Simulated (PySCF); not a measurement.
# How long does PBE0 take for C8H12O?

C8H12O (SMILES CC(C)(C)c1ccoc1) has 21 atoms, and is taken here as neutral and with spin multiplicity 1. A run at the PBE0/def2-SVPD level (279 basis functions) took 95 s in PySCF, on 1 thread of an Intel Xeon at 2.5 GHz. Every run below took under five minutes.

Neighbour distances: C–O 1.35 Å, C–C 1.36 to 1.53 Å, C–H 1.09 to 1.10 Å. NMR calculation with field gradients, run with PySCF 2.14.0 (with in-house routines). Settings: pcSseg-1 (213 functions); density fitting; continuum solvent, chloroform. ωB97X-D took 2.6 min on 1 thread of an Intel Xeon at 2.5 GHz. Result: mean C shielding 99.7 ppm, mean H shielding 28.62 ppm, HOMO–LUMO gap 10.58 eV.

The geometry is the same as above. Single point, computed with PySCF 2.14.0 (with in-house routines). Settings: def2-SVPD (279 functions); density fitting; continuum solvent, chloroform. PBE0 took 95 s on 1 thread of an Intel Xeon at 2.5 GHz. Result: energy −386.57116 hartree, HOMO–LUMO gap 6.85 eV, dipole 1.17 D.

Times are wall-clock times, each measured once on a host shared with other jobs, which makes it rough. Results belong to these settings; their convergence is not shown here.
